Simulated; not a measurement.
# Timings for C4H13NSi: revPBE0 and CAM-B3LYP

C4H13NSi has 19 atoms, and is taken here with a charge of −1 and with spin multiplicity 2. A run at the CAM-B3LYP/aug-pcseg-2 level (579 basis functions) took 49 s, on one NVIDIA H100 GPU and 2 threads of an AMD EPYC 7R13 (Zen 3).

Neighbour distances include: Si–N 1.73 Å, Si–C 1.87 to 1.88 Å, C–N 1.44 Å, Si–H 1.49 Å. Single points with forces, computed with an electronic-structure code. Settings: unrestricted.
- CAM-B3LYP (aug-pcseg-2, 579 functions): 49 s on one NVIDIA H100 GPU and 2 threads of an AMD EPYC 7R13 (Zen 3); energy −504.50252 hartree
- revPBE0-D4 (6-31++G**, 190 functions): 2.0 min on 2 threads of an AMD EPYC 7R13 (Zen 3); energy −504.40115 hartree

No cost ratio is given, since the runs differ in hardware and settings.

The CAM-B3LYP/aug-pcseg-2 run was launched with `dft run in.yaml --threads 2 --pin off --events-out ev --progress --plain --max-ram 32768MiB --backend cuda --devices 0, --max-vram 18GiB`.

Each time is the wall time of a single run on a shared host, where other jobs can slow it. Other jobs may have used the GPU too. The program was a development build of December 2026, and later builds may differ in speed. Unless noted, its times include a search for a lower state from other starts. The results hold for the settings shown, and need not be converged.
